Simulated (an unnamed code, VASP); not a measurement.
How long does HSE06 take for GaAl3O6?

The system is a crystal of composition GaAl3O6. A run at the HSE06 level (10 atoms, 4×4×4 k mesh) finished in 89 s in the unnamed code, on one NVIDIA H100 GPU and 2 threads of an AMD EPYC 7R13 (Zen 3).

Cell: 10 atoms, space group R3, edges of 5.178 Å, angles of 55.4°, 8.77 Å³ per atom. Single points with forces, stress and bands on a path, computed with the unnamed code. Settings: no spin polarisation.

Method  Basis        k mesh  Gap (eV)  Pressure (GPa)  Largest force (eV/Å)  Wall time  Hardware                                            Notes
PBE     PAW, 420 eV  6×6×6   4.99      8.1             0.127                 10 s       2 threads, AMD EPYC 7R13 (Zen 3)
r²SCAN  PAW, 500 eV  6×6×6   5.79      0.0             0.004                 14 s       2 threads, AMD EPYC 7R13 (Zen 3)
HSE06   PAW, 420 eV  4×4×4   6.91      −0.8            0.031                 89 s       1 × NVIDIA H100 + 2 threads, AMD EPYC 7R13 (Zen 3)  also fields on a grid
PBE0    PAW, 420 eV  4×4×4   7.66      −0.8            0.022                 96 s       1 × NVIDIA H100 + 2 threads, AMD EPYC 7R13 (Zen 3)

No ratio to PBE is drawn for r²SCAN, HSE06 or PBE0, since the runs differ in hardware or settings.

Starting cell: 10 atoms, space group R3, edges of 5.234 Å, angles of 55.5°, 9.07 Å³ per atom. Relaxations of cell and atoms, run with VASP 6.6.1. Settings: plane waves to 600 eV with PAW (Al, Ga_d, O); a 6×6×6 k mesh; no spin polarisation.

Method  Relaxed volume (Å³/atom)  Gap (eV)
PBEsol  8.83                      4.80
r²SCAN  8.76                      5.77

The cell relaxes to 8.76 Å³ per atom with r²SCAN, against 8.83 with PBEsol.

Each step of the r²SCAN (VASP) run was launched with:
    mpirun -np 1 vasp_std > vasp.out

Each time is the wall time of a single run on a host shared with other jobs, which makes it rough. Other jobs may have used the GPU too. The times of the unnamed code are those of a development build of December 2026. Gaps are read on the k mesh, which can miss the band edges. The results hold for the settings shown, and need not be converged.
